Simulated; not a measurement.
# MoCrGe4: results and run times by method

The system is a crystal of composition MoCrGe4. A run at the r²SCAN level (6 atoms, 10×10×8 k mesh) needed 85 s, on 4 threads of an Arm Neoverse V1.

Cell: 6 atoms, space group Cmmm, edges of 4.708, 4.708 and 4.654 Å, angles of 90°, 90° and 120.7°, 14.78 Å³ per atom. Single points with forces and stress, run with an electronic-structure code. Settings: no spin polarisation. Hardware for each run: 4 threads of an Arm Neoverse V1.

| Method | Basis | k mesh | Gap (eV) | Pressure (GPa) | Largest force (eV/Å) | Wall time | Notes |
| --- | --- | --- | --- | --- | --- | --- | --- |
| PBE | PAW, 420 eV | 4×4×4 | none | 0.1 | 0.058 | 1.5 s |  |
| PBEsol | PAW, 420 eV | 10×10×8 | none | −6.0 | 0.038 | 50 s | also bands on a path, DOS, Bader charges, populations and fields on a grid |
| r²SCAN | PAW, 500 eV | 10×10×8 | none | −4.1 | 0.129 | 85 s | also bands on a path, DOS, Bader charges, populations and fields on a grid |

No ratio to PBE is drawn for r²SCAN, since the runs differ in settings.

The r²SCAN run was launched with `dft run input.yaml --threads 4 --pin off --max-ram 8192MiB --backend cpu --events-out ev --progress --plain --runs-dir out`.

Each time is the wall time of a single run on a shared host, where other jobs can slow it. The program was a development build of December 2026, and later builds may differ in speed. The results hold for the settings shown, and need not be converged.
